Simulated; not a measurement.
# The cost of calculations on AlN

AlN has 2 atoms, and is taken here with a charge of −1 and with spin multiplicity 2. A run at the CCSDT(Q)/aug-cc-pVDZ level (50 basis functions) needed 54 s, on 1 thread of an Arm Neoverse V2. Every run below took under a minute.

Neighbour distances: Al–N 1.85 Å. Single points, computed with an electronic-structure code. Settings: aug-cc-pVDZ (50 functions). Each run used 1 thread of an Arm Neoverse V2.

| Method | Energy (hartree) | Correlation energy (hartree) | Wall time | Notes |
| --- | --- | --- | --- | --- |
| PBE | −296.91896 | – | 11 s | unrestricted |
| r²SCAN | −297.05558 | – | 25 s | unrestricted; also forces |
| HF | −296.31056 | – | 3.7 s | unrestricted |
| B3LYP | −297.13740 | – | 6.5 s | unrestricted |
| r²SCAN0 | −297.03896 | – | 12 s | unrestricted |
| r²SCANh | −297.04869 | – | 19 s | unrestricted |
| B2PLYP | −296.94745 | – | 5.5 s | 6 frozen orbitals; unrestricted |
| MP2 | −296.47849 | −0.16793 | 3.3 s | 6 frozen orbitals; unrestricted |
| RPA@PBE | −296.64688 | −0.39936 | 11 s | 6 frozen orbitals; unrestricted |
| CCSD(T) | −296.54232 | −0.25268 | 14 s | 6 frozen orbitals; restricted open-shell; also forces |
| CCSDT(Q) | −296.54521 | −0.25557 | 54 s | 6 frozen orbitals; restricted open-shell |

No ratio to PBE is drawn for the higher levels, because of different settings or searches for a lower state. The highest filled level lies above zero in at least one run, where the extra charge is then held only by the finite basis. ⟨S²⟩ of the unrestricted determinant reaches 1.53, against 0.75 for a pure spin state. CCSDT(Q) lies 2.89 millihartree below CCSD(T).

Another geometry was used too. Neighbour distances: Al–N 1.77 Å. Single points, computed with an electronic-structure code. Settings: aug-cc-pVTZ (96 functions); unrestricted. Each one ran with one NVIDIA H100 GPU and 2 threads of an AMD EPYC 7R13 (Zen 3).

| Method | Energy (hartree) | Correlation energy (hartree) | Wall time | Notes |
| --- | --- | --- | --- | --- |
| PBE | −296.94506 | – | 3.9 s |  |
| r²SCAN | −297.08013 | – | 4.9 s |  |
| B3LYP | −297.16042 | – | 4.5 s |  |
| B2PLYP | −296.98243 | – | 8.0 s | 6 frozen orbitals |
| RPA@PBE | −296.73966 | −0.48152 | 7.5 s | 6 frozen orbitals |

No ratio to PBE is drawn for the higher levels, because of searches for a lower state. The highest filled level lies above zero in at least one run, where the extra charge is then held only by the finite basis.

The CCSDT(Q)/aug-cc-pVDZ run was launched with `dft run in.yaml --threads 1 --pin off --events-out ev --progress --plain --max-ram 2393MiB`.

Times are wall-clock times, each measured once on a host shared with other jobs, which makes it rough. Other jobs may have used the GPU too. The program was a development build of December 2026, and later builds may differ in speed. Unless noted, its times include a search for a lower state from other starts. Results belong to these settings; their convergence is not shown here.
